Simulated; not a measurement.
# The cost of calculations on SnSi2H2

SnSi2H2 has 5 atoms, and is taken here as neutral and with spin multiplicity 1. A run at the r²SCAN-D4/def2-SVP level (72 basis functions) finished in 3.9 s, on 1 thread of an Intel Xeon at 2.5 GHz (Skylake/Cascade Lake). Every run below took under ten seconds.

Neighbour distances: Sn–Si 2.59 Å, Si–Si 2.20 Å, Sn–H 1.95 Å. No bond of normal length joins SnSi2H and H, which come within 2.19 Å. Single points, computed with an electronic-structure code. Hardware for each run: 1 thread of an Intel Xeon at 2.5 GHz (Skylake/Cascade Lake).

| Method | Basis | Energy (hartree) | Wall time | Notes |
| --- | --- | --- | --- | --- |
| r²SCAN-D4 | def2-SVP (72 functions) | −794.15870 | 3.9 s | no search from other starts; core potential |
| HF | STO-3G (47 functions) | −6535.34287 | 3.6 s |  |

No cost ratio is given, since the runs differ in settings.

The r²SCAN-D4/def2-SVP run was launched with `dft run input.yaml --threads 1 --pin off --max-ram 2610MiB --events-out events.jsonl --progress --plain --runs-dir runs`.

Each time is the wall time of a single run on a host shared with other jobs, which makes it rough. The times of the program are those of a development build of December 2026. Unless noted, its times include a search for a lower state from other starts. The results hold for the settings shown, and need not be converged.
